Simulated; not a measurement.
# How long does r²SCAN take for LiSiNHTe?

LiSiNHTe (SMILES [Li][N]=[Si][TeH]) has 5 atoms, and is taken here as neutral and with spin multiplicity 2. A run at the r²SCAN-D4/def2-SVP level (72 basis functions) took 5.1 s, on 1 thread of an Arm Neoverse V1. Every run below took under ten seconds.

Neighbour distances: Si–Te 2.55 Å, Si–N 1.60 Å, Li–N 1.70 Å, Te–H 1.68 Å. Single points, computed with an electronic-structure code. Settings: unrestricted. Hardware for each run: 1 thread of an Arm Neoverse V1.
- r²SCAN-D4 (def2-SVP, 72 functions; no search from other starts; core potential): 5.1 s; energy −620.28325 hartree
- HF (STO-3G, 47 functions): 3.3 s; energy −6894.38157 hartree

No ratio is drawn from the two times, since the runs differ in settings.

The r²SCAN-D4/def2-SVP run was launched with `dft run input.yaml --threads 1 --pin off --max-ram 2610MiB --events-out events.jsonl --progress --plain --runs-dir runs`.

Each time is the wall time of a single run on a host shared with other jobs, which makes it rough. The times of the program are those of a development build of December 2026. Unless noted, its times include a search for a lower state from other starts. The results hold for the settings shown, and need not be converged.
